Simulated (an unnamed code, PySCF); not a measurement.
# What r²SCAN and CCSD(T) cost for C4H4N2S2

C4H4N2S2 (SMILES CC(=S)c1ncsn1) has 12 atoms, and is taken here as neutral and with spin multiplicity 1. A run at the CCSD(T)/def2-SVP level (140 basis functions) needed 20 s in the unnamed code, on 4 threads of an Arm Neoverse V2.

Neighbour distances include: N–S 1.65 Å, C–S 1.63 to 1.73 Å, C–N 1.29 to 1.37 Å, C–C 1.48 to 1.49 Å. Single points, computed with the unnamed code. Hardware for each run: 4 threads of an Arm Neoverse V2.
- MP2 (def2-TZVPP, 326 functions; 16 frozen orbitals): 11 s; energy −1059.22034 hartree, correlation energy −1.37906 hartree
- CCSD(T) (def2-SVP, 140 functions; 16 frozen orbitals): 20 s; energy −1058.46443 hartree, correlation energy −1.20575 hartree

No cost ratio is given, since the runs differ in settings.

Another geometry was used too. Neighbour distances include: N–S 1.62 Å, C–S 1.63 to 1.73 Å, C–N 1.29 to 1.36 Å, C–C 1.46 to 1.49 Å. NMR calculation, computed with PySCF 2.14.0 (with in-house routines). Settings: pcSseg-1 (170 functions); density fitting; PBE0. Result: mean C shielding 21.6 ppm, mean H shielding 26.55 ppm, HOMO–LUMO gap 3.88 eV.

Another geometry was used too. Neighbour distances include: N–S 1.62 Å, C–S 1.63 to 1.74 Å, C–N 1.28 to 1.36 Å, C–C 1.44 to 1.49 Å. Single point, computed with the unnamed code. Settings: def2-SVP (140 functions); no search from other starts. r²SCAN-D4 took 1.7 s on 4 threads of an Arm Neoverse V2. Result: energy −1060.04986 hartree.

The CCSD(T)/def2-SVP run was launched with `dft run input.yaml --threads 4 --pin off --max-ram 7830MiB --events-out events.jsonl --progress --plain --runs-dir runs`.

Each time is the wall time of a single run on a shared host, where other jobs can slow it. The unnamed code was a development build of December 2026, and later builds may differ in speed. Unless noted, its times include a search for a lower state from other starts. Results belong to these settings; their convergence is not shown here.
